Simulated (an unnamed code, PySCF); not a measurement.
The cost of calculations on C4H3F2NS

C4H3F2NS (SMILES FC(F)c1ccsn1) has 11 atoms, and is taken here as neutral and with spin multiplicity 1. A run at the CCSD(T)/def2-SVP level (131 basis functions) finished in 22 s in the unnamed code, on 4 threads of an Arm Neoverse V1.

Neighbour distances include: N–S 1.62 Å, C–S 1.71 Å, C–F 1.36 Å, C–N 1.31 Å. NMR calculations with field gradients, run with PySCF 2.14.0 (with in-house routines). Settings: pcSseg-1 (158 functions); density fitting. Each run used 1 thread of an Arm Neoverse V2.

Method  Mean C shielding (ppm)  Mean H shielding (ppm)  HOMO–LUMO gap (eV)  Notes
PBE     40.3                    23.77                   4.76                also a triplet excitation
PBE0    43.3                    23.81                   6.72                also fields on a grid

Another geometry was used too. Neighbour distances include: N–S 1.67 Å, C–S 1.72 Å, C–F 1.36 Å, C–N 1.32 Å. Single points, run with the unnamed code. Each run used 4 threads of an Arm Neoverse V1.

Method   Basis                       Energy (hartree)  Correlation energy (hartree)  Wall time  Notes
MP2      def2-TZVPP (301 functions)  −805.72825        −1.49889                      8.1 s      12 frozen orbitals
CCSD(T)  def2-SVP (131 functions)    −804.85468        −1.25687                      22 s       12 frozen orbitals

No ratio is drawn from the two times, since the runs differ in settings.

Neighbour distances include: N–S 1.62 Å, C–S 1.71 Å, C–F 1.36 Å, C–N 1.31 Å. Single point, computed with the unnamed code. Settings: def2-SVP (131 functions); no search from other starts. r²SCAN-D4 took 1.7 s on 4 threads of an Arm Neoverse V1. Result: energy −806.18123 hartree.

The CCSD(T)/def2-SVP run was launched with:
    dft run input.yaml --threads 4 --pin off --max-ram 7830MiB --events-out events.jsonl --progress --plain --runs-dir runs

Each time is the wall time of a single run on a shared host, where other jobs can slow it. The times of the unnamed code are those of a development build of December 2026. Unless noted, its times include a search for a lower state from other starts. Results belong to these settings; their convergence is not shown here.
